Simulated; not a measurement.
# The cost of calculations on Zr31O64

The system is a supercell of composition Zr31O64 with a charge of −3 per cell. A run at the HSE06 level (95 atoms, 1×1×1 k mesh) needed 51 s, on one NVIDIA H100 GPU and 4 threads of an AMD EPYC 7R13 (Zen 3), building on an earlier run. Every run below took under a minute.

Cell: 95 atoms, edges of 10.241, 10.241 and 10.568 Å, angles of 90°, 11.67 Å³ per atom. Single points with forces, run with an electronic-structure code. Settings: spin-polarised; total moment held. Hardware for each run: one NVIDIA H100 GPU and 4 threads of an AMD EPYC 7R13 (Zen 3).
- PBE (plane waves to 420 eV with PAW (an earlier set); 2×2×2 shifted mesh; started from an earlier run; also populations, field gradients and analysis of states): 25 s; gap 0.28 eV, largest force 0.145 eV/Å, net moment 1.00 μB
- r²SCAN (plane waves to 500 eV with PAW (an earlier set); 1×1×1 mesh): 5.1 s; gap 0.73 eV, largest force 0.583 eV/Å, net moment 1.00 μB
- HSE06 (plane waves to 420 eV with PAW (an earlier set); 1×1×1 mesh; started from an earlier run; also populations, field gradients and analysis of states): 51 s; gap 1.87 eV, largest force 1.158 eV/Å, net moment 1.00 μB

No ratio to PBE is drawn for r²SCAN or HSE06, since the runs differ in settings.

Times are wall-clock times, each measured once on a host shared with other jobs, which makes it rough. Other jobs may have used the GPU too. The program was a development build of December 2026, and later builds may differ in speed. With spin, its times can include a search for a lower state. Gaps lie between the cell's highest filled and lowest empty level on the k mesh. The results hold for the settings shown, and need not be converged.
